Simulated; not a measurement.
# What PBE and PBE0 cost for Cu4H7

Cu4H7 has 11 atoms, and is taken here as neutral and with spin multiplicity 2. A run at the PBE0-D4/def2-TZVPD level (255 basis functions) took 26 s, on 4 threads of an Arm Neoverse V1. Every run below took under a minute.

Neighbour distances: Cu–Cu 2.37 to 2.62 Å, Cu–H 1.56 to 1.88 Å. Single points, computed with an electronic-structure code. Settings: def2-TZVPD (255 functions); unrestricted; no search from other starts. Hardware for each run: 4 threads of an Arm Neoverse V1.

| Method | Energy (hartree) | Wall time | Notes |
| --- | --- | --- | --- |
| PBE-D4 | −6565.32692 | 15 s | started from an earlier run |
| PBE0-D4 | −6565.27370 | 26 s |  |
| r²SCAN0-D4 | −6565.99368 | 42 s | started from an earlier run |

No ratio to PBE-D4 is drawn for PBE0-D4 or r²SCAN0-D4, because of different settings or a start from an earlier run.

The PBE0-D4 run was launched with `dft run in.yaml --threads 4 --pin off --events-out ev --progress --plain --max-ram 4787MiB`.

Times are wall-clock times, each measured once on a host shared with other jobs, which makes it rough. The program was a development build of December 2026, and later builds may differ in speed. The results hold for the settings shown, and need not be converged.
